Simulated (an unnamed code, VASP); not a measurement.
# Co2Hg: results and run times by method

The system is a crystal of composition Co2Hg. A run at the r²SCAN level (6 atoms, 5×5×5 k mesh) took 7.3 s in the unnamed code, on 1 thread of an Intel Xeon Platinum 8488C (Sapphire Rapids).

Starting cell: 6 atoms, space group Fd-3m, edges of 5.050 Å, angles of 60°, 15.18 Å³ per atom. Relaxation of cell and atoms, run with VASP 6.6.1. Further output: populations. Settings: plane waves to 600 eV with PAW (Co, Hg); a 4×4×4 k mesh; spin-polarised; PBE. Result: relaxed volume 14.14 Å³/atom, no gap, net moment 5.55 μB.

Another cell: 6 atoms, space group Fd-3m, edges of 4.961 Å, angles of 60°, 14.39 Å³ per atom. Single point with forces and stress, run with the unnamed code. Settings: plane waves to 500 eV with PAW; a 5×5×5 k mesh; no spin polarisation. r²SCAN took 7.3 s on 1 thread of an Intel Xeon Platinum 8488C (Sapphire Rapids). Result: no gap, pressure −12.8 GPa.

The r²SCAN run was launched with `dft run input.yaml --threads 1 --pin off --max-ram 2560MiB --backend cpu --events-out ev --progress --plain --runs-dir out`.

Times are wall-clock times, each measured once on a shared host, where other jobs can slow it. The times of the unnamed code are those of a development build of December 2026. Results belong to these settings; their convergence is not shown here.
